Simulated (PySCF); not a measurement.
# C4H7O: results and run times by method

C4H7O (SMILES C=C([CH2-])OC) has 12 atoms, and is taken here with a charge of −1 and with spin multiplicity 1. An NMR calculation at the PBE0/pcSseg-1 level (120 basis functions) finished in 6.8 s in PySCF, on 1 thread of an Arm Neoverse V1. Every run below took under a minute.

Neighbour distances: C–O 1.39 to 1.40 Å, C–C 1.39 to 1.40 Å, C–H 1.09 to 1.11 Å. NMR calculation, run with PySCF 2.14.0 (with in-house routines). Settings: pcSseg-1 (120 functions); density fitting. PBE0 took 6.8 s on 1 thread of an Arm Neoverse V1. Result: mean C shielding 112.2 ppm, mean H shielding 29.14 ppm, HOMO–LUMO gap 4.22 eV.

The geometry is the same as above. Single point, computed with PySCF 2.14.0 (with in-house routines). Settings: ma-def2-TZVP (217 functions); density fitting. ωB97X-D3(BJ) took 10 s on 1 thread of an Arm Neoverse V1. Result: energy −231.98171 hartree, HOMO–LUMO gap 5.23 eV.

Times are wall-clock times, each measured once on a shared host, where other jobs can slow it. The results hold for the settings shown, and need not be converged.
